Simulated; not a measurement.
# What PBE and CCSD(T) cost for CHOS2

CHOS2 has 5 atoms, and is taken here with a charge of −1 and with spin multiplicity 1. A run at the CCSD(T)/def2-TZVPPD level (196 basis functions) finished in 60 s, on 2 threads of an Arm Neoverse V1. Every run below took under five minutes.

Neighbour distances: C–S 1.67 to 1.69 Å, C–O 1.36 Å, O–H 0.97 Å. Single points, run with an electronic-structure code. Each one ran with 2 threads of an Arm Neoverse V1.

| Method | Basis | Energy (hartree) | Correlation energy (hartree) | HOMO–LUMO gap (eV) | Wall time | Notes |
| --- | --- | --- | --- | --- | --- | --- |
| BLYP-D4 | def2-TZVPPD (196 functions) | −910.45600 | – | – | 2.8 s |  |
| PBE-D4 | def2-TZVPPD (196 functions) | −910.01209 | – | – | 2.5 s |  |
| B97M-V | def2-TZVPPD (196 functions) | −910.23874 | – | – | 8.5 s |  |
| r²SCAN-D4 | def2-TZVPPD (196 functions) | −910.35504 | – | – | 5.0 s |  |
| HF | STO-3G (29 functions) | −898.00520 | – | – | 0.10 s |  |
| HSE06-D4 | def2-TZVPPD (196 functions) | −910.04551 | – | – | 3.3 s |  |
| PBE0-D4 | def2-TZVPPD (196 functions) | −910.06533 | – | 4.60 | 3.4 s |  |
| ωB97M-V | def2-TZVPPD (196 functions) | −910.38978 | – | – | 10 s |  |
| B2PLYP | def2-TZVPPD (196 functions) | −910.13227 | – | – | 6.0 s | 12 frozen orbitals |
| MP2 | def2-QZVPPD (320 functions) | −909.32743 | −0.81259 | – | 14 s | 12 frozen orbitals |
| CCSD(T) | def2-TZVPPD (196 functions) | −909.30681 | −0.81775 | – | 60 s | 12 frozen orbitals |

At the same numerical settings on the same kind of machine, ωB97M-V/def2-TZVPPD took about 4.0 times as long as PBE-D4/def2-TZVPPD, B2PLYP/def2-TZVPPD about 2.4 times and CCSD(T)/def2-TZVPPD about 24 times. No ratio to PBE-D4/def2-TZVPPD is drawn for MP2/def2-QZVPPD, since the runs differ in settings.

The CCSD(T)/def2-TZVPPD run was launched with `dft run in.yaml --threads 2 --pin off --events-out ev --progress --plain --max-ram 5222MiB`.

Times are wall-clock times, each measured once on a host shared with other jobs, which makes it rough. The times of the program are those of a development build of December 2026. Unless noted, its times include a search for a lower state from other starts. The results hold for the settings shown, and need not be converged.
